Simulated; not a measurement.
# The cost of calculations on RuSn

The system is a crystal of composition RuSn. A run at the r²SCAN level (8 atoms, 8×8×8 k mesh) needed 65 s, on 1 thread of an Intel Xeon at 2.7 GHz. Every run below took under five minutes.

Cell: 8 atoms, space group P2_13, edges of 5.198 Å, angles of 90°, 17.55 Å³ per atom. Single points with forces and stress, run with an electronic-structure code. Settings: no spin polarisation. Each one ran with 1 thread of an Intel Xeon at 2.7 GHz.

| Method | Basis | k mesh | Gap (eV) | Pressure (GPa) | Largest force (eV/Å) | Wall time |
| --- | --- | --- | --- | --- | --- | --- |
| PBE | PAW, 420 eV | 4×4×4 | 0.11 | 0.1 | 0.039 | 7.8 s |
| r²SCAN | PAW, 500 eV | 8×8×8 | 0.13 | −4.2 | 0.102 | 65 s |

No ratio is drawn from the two times, since the runs differ in settings.

The r²SCAN run was launched with `dft run input.yaml --threads 1 --pin off --max-ram 2560MiB --backend cpu --events-out ev --progress --plain --runs-dir out`.

Times are wall-clock times, each measured once on a host shared with other jobs, which makes it rough. The times of the program are those of a development build of December 2026. Gaps are read on the k mesh, which can miss the band edges. Results belong to these settings; their convergence is not shown here.
